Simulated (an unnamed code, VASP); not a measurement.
# MgAl31O48 at 3 levels of theory: results, times and hardware

The system is a supercell of composition MgAl31O48 with a charge of +1 per cell. A run at the HSE06 level (80 atoms, 1×1×1 k mesh) took 13 min in VASP, on one NVIDIA H100 GPU and 4 MPI ranks on an AMD EPYC 7R13 (Zen 3).

Cell: 80 atoms, edges of 10.361 Å, angles of 55.3°, 8.76 Å³ per atom. Single points with forces and stress, computed with VASP 6.6.1. Settings: a 1×1×1 k mesh; no spin polarisation.
- r²SCAN (plane waves to 580 eV with PAW (Al, Mg, O)): 38 min with 1 MPI rank on an Intel Xeon Platinum 8375C (Ice Lake); largest force 0.076 eV/Å
- HSE06 (plane waves to 520 eV with PAW (Al, Mg, O); PRECFOCK = Fast): 13 min on one NVIDIA H100 GPU and 4 MPI ranks on an AMD EPYC 7R13 (Zen 3); largest force 0.263 eV/Å

No cost ratio is given, since the runs differ in hardware and settings. The times of r²SCAN and HSE06 include a first step with PBE, which took 10 min and 4.2 min. A busy host probably lengthened the run of HSE06.

The cell is the same as above. Single points with forces, computed with the unnamed code. Settings: a 1×1×1 k mesh; no spin polarisation. Each one ran with one NVIDIA H100 GPU and 4 threads of an AMD EPYC 7R13 (Zen 3).
- PBE (plane waves to 420 eV with PAW (an earlier set); started from an earlier run): gap 0.03 eV, largest force 0.015 eV/Å
- r²SCAN (plane waves to 500 eV with PAW (an earlier set)): gap 0.03 eV, largest force 0.078 eV/Å

Each step of the HSE06 run was launched with `mpirun -np 4 vasp_gam > vasp.out`.

Times are wall-clock times, each measured once on a shared host, where other jobs can slow it. Other jobs may have used the GPU too. The unnamed code was a development build of December 2026. Gaps lie between the cell's highest filled and lowest empty level on the k mesh. The 1×1×1 mesh is coarse, and a denser one would cost more. The results hold for the settings shown, and need not be converged.
